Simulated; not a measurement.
# S7: results and run times by method

S7 has 7 atoms, and is taken here with a charge of +1 and with spin multiplicity 2. A run at the CCSD(T)/def2-SVP level (126 basis functions) took 40 s, on 4 threads of an Arm Neoverse V1, building on an earlier run. Every run below took under five minutes.

Neighbour distances: S–S 2.04 to 2.10 Å. Single points, computed with an electronic-structure code. Settings: unrestricted; no search from other starts. Each run used 4 threads of an Arm Neoverse V1.

| Method | Basis | Energy (hartree) | Correlation energy (hartree) | Wall time | Notes |
| --- | --- | --- | --- | --- | --- |
| BLYP-D4 | def2-TZVP (259 functions) | −2787.25324 | – | 7.5 s | started from an earlier run |
| revPBE-D4 | def2-TZVP (259 functions) | −2786.75588 | – | 8.0 s | started from an earlier run |
| r²SCAN-D4 | def2-TZVP (259 functions) | −2787.01723 | – | 20 s | started from an earlier run |
| HF | STO-3G (63 functions) | −2752.07424 | – | 0.80 s |  |
| PBE0-D4 | def2-TZVP (259 functions) | −2786.23817 | – | 25 s | started from an earlier run |
| ωB97M-V | def2-TZVP (259 functions) | −2787.03944 | – | 81 s | also forces |
| ωB97X-V | def2-TZVP (259 functions) | −2786.72920 | – | 38 s | started from an earlier run |
| MP2 | def2-TZVP (259 functions) | −2783.67892 | −1.17258 | 14 s | 35 frozen orbitals; started from an earlier run |
| CCSD(T) | def2-SVP (126 functions) | −2782.50097 | −1.01126 | 40 s | 35 frozen orbitals; started from an earlier run |

No ratio to BLYP-D4/def2-TZVP is drawn for the higher levels, because of different settings or a start from an earlier run.

The CCSD(T)/def2-SVP run was launched with `dft run in.yaml --threads 4 --pin off --events-out ev --progress --plain --max-ram 4787MiB`.

Each time is the wall time of a single run on a shared host, where other jobs can slow it. The program was a development build of December 2026, and later builds may differ in speed. The results hold for the settings shown, and need not be converged.
